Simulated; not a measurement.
The cost of calculations on TaNH3

TaNH3 has 5 atoms, and is taken here as neutral and with spin multiplicity 4, which need not be its ground state. A run at the CCSDT(Q)/def2-SVP level (61 basis functions) took 27 s, on one NVIDIA H100 GPU and 2 threads of an AMD EPYC 7R13 (Zen 3). Every run below took under five minutes.

Neighbour distances: Ta–N 2.28 Å, N–H 1.02 Å. Single points, computed with an electronic-structure code. Settings: def2-SVP (61 functions); unrestricted; core potential.

Method    Energy (hartree)  Correlation energy (hartree)  Wall time  Hardware                                            Notes
PBE       −113.32818        –                             27 s       1 thread, AMD EPYC 7R13 (Zen 3)
r²SCAN    −113.36623        –                             87 s       1 thread, AMD EPYC 7R13 (Zen 3)
HF        −112.44898        –                             7.5 s      1 thread, AMD EPYC 7R13 (Zen 3)
B3LYP     −113.40019        –                             28 s       1 thread, AMD EPYC 7R13 (Zen 3)
PBE0      −113.29654        –                             29 s       1 thread, AMD EPYC 7R13 (Zen 3)
ωB97M-V   −113.25757        –                             1.9 min    1 thread, AMD EPYC 7R13 (Zen 3)
B2PLYP    −113.12197        –                             86 s       1 thread, AMD EPYC 7R13 (Zen 3)                     5 frozen orbitals
RPA@PBE   −112.87777        −0.45466                      53 s       1 thread, AMD EPYC 7R13 (Zen 3)                     5 frozen orbitals
CCSD(T)   −112.73532        −0.28633                      52 s       1 thread, AMD EPYC 7R13 (Zen 3)                     5 frozen orbitals
CCSDT(Q)  −112.73739        −0.28840                      27 s       1 × NVIDIA H100 + 2 threads, AMD EPYC 7R13 (Zen 3)  5 frozen orbitals

No ratio to PBE is drawn for the higher levels, because of different hardware or searches for a lower state. CCSDT(Q) lies 2.07 millihartree below CCSD(T).

The CCSDT(Q) run was launched with:
    dft run in.yaml --threads 2 --pin off --events-out ev --progress --plain --max-ram 24576MiB --backend cuda --devices 0, --max-vram 18GiB

Times are wall-clock times, each measured once on a shared host, where other jobs can slow it. Other jobs may have used the GPU too. The times of the program are those of a development build of December 2026. Unless noted, its times include a search for a lower state from other starts. Results belong to these settings; their convergence is not shown here.
